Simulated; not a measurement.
# ScAl3As4 at 2 levels of theory: results, times and hardware

The system is a crystal of composition ScAl3As4. A run at the r²SCAN level (8 atoms, 12×12×2 k mesh) finished in 2.1 min, on 1 thread of an Arm Neoverse N1.

Cell: 8 atoms, space group P3m1, edges of 4.090, 4.090 and 13.679 Å, angles of 90°, 90° and 120°, 24.77 Å³ per atom. Single points with forces and stress, computed with an electronic-structure code. Settings: no spin polarisation. Hardware for each run: 1 thread of an Arm Neoverse N1.

| Method | Basis | k mesh | Gap (eV) | Pressure (GPa) | Largest force (eV/Å) | Wall time |
| --- | --- | --- | --- | --- | --- | --- |
| PBE | PAW, 420 eV | 6×6×1 | 1.32 | 0.0 | 0.049 | 9.6 s |
| r²SCAN | PAW, 500 eV | 12×12×2 | 1.56 | −1.5 | 0.070 | 2.1 min |

No cost ratio is given, since the runs differ in settings.

The r²SCAN run was launched with `dft run input.yaml --threads 1 --pin off --max-ram 2560MiB --backend cpu --events-out ev --progress --plain --runs-dir out`.

Times are wall-clock times, each measured once on a shared host, where other jobs can slow it. The times of the program are those of a development build of December 2026. Gaps are read on the k mesh, which can miss the band edges. Results belong to these settings; their convergence is not shown here.
